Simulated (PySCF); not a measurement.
PNH3F3 at 2 levels of theory: results, times and hardware

PNH3F3 (SMILES FN(F)F.P) has 8 atoms, and is taken here as neutral and with spin multiplicity 1. An NMR calculation at the PBE0/pcSseg-2 level (229 basis functions) needed 23 s in PySCF, on 1 thread of an Arm Neoverse V2. Every run below took under a minute.

Neighbour distances: N–F 1.36 Å, P–H 1.43 Å. No bond of normal length joins NF3 and PH3, which come within 2.87 Å. TDDFT calculation with polarisability, run with PySCF 2.14.0 (with in-house routines). Settings: def2-SVPD (137 functions); density fitting. CAM-B3LYP (6 singlets and 2 triplets) took 17 s on 1 thread of an Arm Neoverse V2. Result: lowest singlet excitation 7.16 eV, HOMO–LUMO gap 10.43 eV.

The geometry is the same as above. NMR calculation with field gradients, computed with PySCF 2.14.0 (with in-house routines). Settings: pcSseg-2 (229 functions); density fitting. PBE0 took 23 s on 1 thread of an Arm Neoverse V2. Result: mean H shielding 29.18 ppm, HOMO–LUMO gap 8.30 eV.

Each time is the wall time of a single run on a host shared with other jobs, which makes it rough. Results belong to these settings; their convergence is not shown here.
